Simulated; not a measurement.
# Timings for CH3F3Si: LDA, CCSD(T) and more

CH3F3Si (SMILES FC[SiH](F)F) has 8 atoms, and is taken here as neutral and with spin multiplicity 1. A run at the CCSD(T)/def2-TZVPP level (208 basis functions) needed 2.5 min, on 2 threads of an Arm Neoverse V1. Every run below took under five minutes.

Neighbour distances include: Si–F 1.58 to 1.59 Å, Si–C 1.87 Å, C–F 1.39 Å, Si–H 1.47 Å. Single points, run with an electronic-structure code. Each run used 2 threads of an Arm Neoverse V1.

| Method | Basis | Energy (hartree) | Correlation energy (hartree) | HOMO–LUMO gap (eV) | Dipole (D) | Wall time | Notes |
| --- | --- | --- | --- | --- | --- | --- | --- |
| LDA | def2-TZVPP (208 functions) | −625.78549 | – | 6.47 | – | 1.4 s |  |
| revPBE-D4 | def2-TZVPP (208 functions) | −629.05198 | – | 6.73 | – | 2.3 s |  |
| B97M-V | def2-TZVPP (208 functions) | −629.03713 | – | 7.41 | – | 11 s |  |
| r²SCAN-D4 | def2-TZVPP (208 functions) | −629.04982 | – | 7.42 | 1.36 | 6.0 s | also forces |
| HF | def2-mTZVPP (133 functions) | −627.14151 | – | – | 1.59 | 6.0 s | also forces |
| HSE06-D4 | def2-TZVPP (208 functions) | −628.74611 | – | 8.44 | – | 3.7 s |  |
| PBE0-D4 | def2-TZVPP (208 functions) | −628.76720 | – | 9.23 | – | 3.5 s |  |
| r²SCAN0-D4 | def2-TZVPP (208 functions) | −629.00275 | – | 9.73 | – | 6.0 s |  |
| B2PLYP | def2-TZVPP (208 functions) | −628.91163 | – | – | – | 6.0 s | 9 frozen orbitals |
| MP2 | def2-QZVPP (388 functions) | −628.31258 | −1.12653 | – | – | 21 s | 9 frozen orbitals |
| RPA@PBE | def2-TZVPP (208 functions) | −628.69299 | −1.59765 | – | – | 6.0 s | 9 frozen orbitals |
| CCSD(T) | def2-TZVPP (208 functions) | −628.24558 | −1.08505 | – | – | 2.5 min | 9 frozen orbitals |

With matching settings and hardware, B2PLYP/def2-TZVPP took about 4.3 times as long as LDA/def2-TZVPP, RPA@PBE/def2-TZVPP about 4.3 times and CCSD(T)/def2-TZVPP about 110 times. No ratio to LDA/def2-TZVPP is drawn for r²SCAN-D4/def2-TZVPP or MP2/def2-QZVPP, since the runs differ in settings.

The CCSD(T)/def2-TZVPP run was launched with `dft run in.yaml --threads 2 --pin off --events-out ev --progress --plain --max-ram 4352MiB`.

Times are wall-clock times, each measured once on a shared host, where other jobs can slow it. The program was a development build of December 2026, and later builds may differ in speed. Unless noted, its times include a search for a lower state from other starts. Results belong to these settings; their convergence is not shown here.
